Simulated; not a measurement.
# GeSe5 at 6 levels of theory: results, times and hardware

GeSe5 has 6 atoms, and is taken here as neutral and with spin multiplicity 5, which need not be its ground state. A run at the B2PLYP/def2-SVP level (192 basis functions) finished in 34 s, on 4 threads of an Arm Neoverse V2, building on an earlier run.

Neighbour distances: Se–Se 2.26 Å, Ge–Se 2.25 to 2.30 Å. No bond of normal length joins GeSe3 and Se2, which come within 3.14 Å. Single points, computed with an electronic-structure code. Settings: unrestricted; no search from other starts. Hardware for each run: 4 threads of an Arm Neoverse V2.

| Method | Basis | Energy (hartree) | Wall time | Notes |
| --- | --- | --- | --- | --- |
| PBE-D4 | def2-SVP (192 functions) | −14081.02400 | 5.5 s | started from an earlier run |
| B97M-V | def2-SVP (192 functions) | −14080.53027 | 27 s | started from an earlier run |
| r²SCAN-D4 | def2-SVP (192 functions) | −14083.08221 | 16 s | started from an earlier run |
| HF | STO-3G (108 functions) | −13919.59523 | 9.0 s |  |
| PBE0-D4 | def2-SVP (192 functions) | −14081.42806 | 9.5 s | started from an earlier run |
| B2PLYP | def2-SVP (192 functions) | −14080.76002 | 34 s | 54 frozen orbitals; started from an earlier run |

No ratio to PBE-D4/def2-SVP is drawn for the higher levels, because of a start from an earlier run. ⟨S²⟩ of the unrestricted determinant reaches 6.51, against 6.00 for a pure spin state.

The B2PLYP/def2-SVP run was launched with `dft run in.yaml --threads 4 --pin off --events-out ev --progress --plain --max-ram 4787MiB`.

Each time is the wall time of a single run on a host shared with other jobs, which makes it rough. The program was a development build of December 2026, and later builds may differ in speed. Results belong to these settings; their convergence is not shown here.
